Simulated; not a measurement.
What HF and r²SCAN cost for C6H9B

C6H9B (SMILES BC1C2C=CC1C2) has 16 atoms, and is taken here as neutral and with spin multiplicity 1. A run at the r²SCAN-D4/def2-SVP level (143 basis functions) finished in 1.7 s, on 4 threads of an Arm Neoverse V2. Every run below took under ten seconds.

Neighbour distances: C–C 1.33 to 1.57 Å, B–C 1.57 Å, C–H 1.07 to 1.09 Å, B–H 1.17 Å. Single points, computed with an electronic-structure code. Each one ran with 4 threads of an Arm Neoverse V2.

Method     Basis                     Energy (hartree)  Wall time  Notes
r²SCAN-D4  def2-SVP (143 functions)  −258.43199        1.7 s      no search from other starts
HF         STO-3G (44 functions)     −253.95066        0.16 s

No ratio is drawn from the two times, since the runs differ in settings.

The r²SCAN-D4/def2-SVP run was launched with:
    dft run input.yaml --threads 4 --pin off --max-ram 7830MiB --events-out events.jsonl --progress --plain --runs-dir runs

Times are wall-clock times, each measured once on a host shared with other jobs, which makes it rough. The times of the program are those of a development build of December 2026. Unless noted, its times include a search for a lower state from other starts. The results hold for the settings shown, and need not be converged.
